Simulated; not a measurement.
# What PBEsol and HSE06 cost for Cu31I33

The system is a supercell of composition Cu31I33. A run at the HSE06 level (64 atoms, 1×1×1 shifted k mesh) needed 66 s, on one NVIDIA GB200 GPU and 8 threads of an Arm Neoverse V2. Every run below took under five minutes.

Cell: 64 atoms, edges of 11.882 Å, angles of 90°, 26.21 Å³ per atom. Single point with forces, populations and analysis of states, run with an electronic-structure code. Settings: plane waves to 420 eV with PAW; a 1×1×1 shifted k mesh; no spin polarisation; symmetry off. HSE06 took 66 s on one NVIDIA GB200 GPU and 8 threads of an Arm Neoverse V2. Result: gap 1.90 eV, largest force 0.360 eV/Å.

Starting cell: 64 atoms, edges of 11.882 Å, angles of 90°, 26.21 Å³ per atom. Its atoms' positions may differ from those above. Relaxation of the atoms, computed with an electronic-structure code. Further output: populations. Settings: plane waves to 420 eV with PAW; a 1×1×1 shifted k mesh; no spin polarisation; symmetry off. PBEsol took 14 s on one NVIDIA GB200 GPU and 8 threads of an Arm Neoverse V2. Result: gap 0.97 eV.

The HSE06 run was launched with `dft run in.yaml --threads 8 --pin off --max-ram 118750MiB --runs-dir r --events-out ev --progress --plain --backend cuda --devices 0, --max-vram 170GiB`.

Times are wall-clock times, each measured once on a shared host, where other jobs can slow it. Other jobs may have used the GPU too. The program was a development build of December 2026, and later builds may differ in speed. Gaps lie between the cell's highest filled and lowest empty level on the k mesh. Results belong to these settings; their convergence is not shown here.
